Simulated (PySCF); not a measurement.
# C4H4F2O: results and run times by method

C4H4F2O (SMILES CC=C(F)C(=O)F) has 11 atoms, and is taken here as neutral and with spin multiplicity 1. An NMR calculation at the PBE0/pcSseg-1 level (139 basis functions) took 8.9 s in PySCF, on 1 thread of an AMD EPYC 9R14 (Zen 4).

Neighbour distances: C–F 1.35 to 1.37 Å, C–O 1.18 Å, C–C 1.34 to 1.48 Å, C–H 1.08 to 1.09 Å. NMR calculations with field gradients, run with PySCF 2.14.0 (with in-house routines). Settings: density fitting.
- PBE (pcSseg-0, 71 functions; also a triplet excitation): 8.7 s on 1 thread of an Arm Neoverse V2; mean C shielding 69.2 ppm, mean H shielding 29.67 ppm, HOMO–LUMO gap 4.09 eV
- PBE0 (pcSseg-1, 139 functions): 8.9 s on 1 thread of an AMD EPYC 9R14 (Zen 4); mean C shielding 70.9 ppm, mean H shielding 28.38 ppm, HOMO–LUMO gap 6.26 eV

No cost ratio is given, since the runs differ in hardware and settings.

Each time is the wall time of a single run on a shared host, where other jobs can slow it. Results belong to these settings; their convergence is not shown here.
